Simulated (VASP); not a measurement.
Timings for SrC2N2O2: PBE and r²SCAN

The system is a periodic cell of composition SrC2N2O2. A run at the r²SCAN level (42 atoms, 3×3×3 k mesh) finished in 24 min in VASP, with 4 MPI ranks on an Intel Xeon Platinum 8488C (Sapphire Rapids).

Cell: 42 atoms, space group R3c, edges of 8.051 Å, angles of 94.9°, 12.28 Å³ per atom. Single points with forces and stress, computed with VASP 6.6.1. Settings: a 3×3×3 k mesh; no spin polarisation.

Method  Basis                         Gap (eV)  Pressure (GPa)  Largest force (eV/Å)  Wall time  Hardware                                                  Notes
PBE     PAW (C, N, O, Sr_sv), 520 eV  4.07      3.1             0.250                 13 min     1 MPI rank, Intel Xeon Platinum 8259CL (Cascade Lake)
r²SCAN  PAW (C, N, O, Sr_sv), 580 eV  4.47      −0.3            0.167                 24 min     4 MPI ranks, Intel Xeon Platinum 8488C (Sapphire Rapids)  also field gradients

No cost ratio is given, since the runs differ in hardware and settings. The time of r²SCAN includes a first step with PBE, which took 7.4 min.

Each step of the r²SCAN run was launched with:
    mpirun -np 4 vasp_std > vasp.out

Each time is the wall time of a single run on a host shared with other jobs, which makes it rough. Gaps are read on the k mesh, which can miss the band edges. Results belong to these settings; their convergence is not shown here.
